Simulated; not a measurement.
# NaTe2 at 3 levels of theory: results, times and hardware

The system is a crystal of composition NaTe2. A run at the r²SCAN level (3 atoms, 10×10×10 k mesh) finished in 95 s, on 1 thread of an Arm Neoverse V2. Every run below took under five minutes.

Cell: 3 atoms, space group P4/mmm, edges of 4.497, 4.497 and 4.985 Å, angles of 90°, 33.60 Å³ per atom. Single points with forces, stress, bands on a path, DOS, Bader charges and populations, computed with an electronic-structure code. Settings: a 10×10×10 k mesh; no spin polarisation. Each run used 1 thread of an Arm Neoverse V2.

| Method | Basis | Gap (eV) | Pressure (GPa) | Wall time | Notes |
| --- | --- | --- | --- | --- | --- |
| PBE | PAW, 420 eV | none | 0.0 | 47 s | also fields on a grid |
| PBEsol | PAW, 420 eV | none | −1.4 | 48 s | also fields on a grid |
| r²SCAN | PAW, 500 eV | none | −0.5 | 95 s |  |

No ratio to PBE is drawn for r²SCAN, since the runs differ in settings.

The r²SCAN run was launched with `dft run input.yaml --threads 1 --pin off --max-ram 3072MiB --backend cpu --events-out ev --progress --plain --runs-dir out`.

Times are wall-clock times, each measured once on a shared host, where other jobs can slow it. The times of the program are those of a development build of December 2026. Results belong to these settings; their convergence is not shown here.
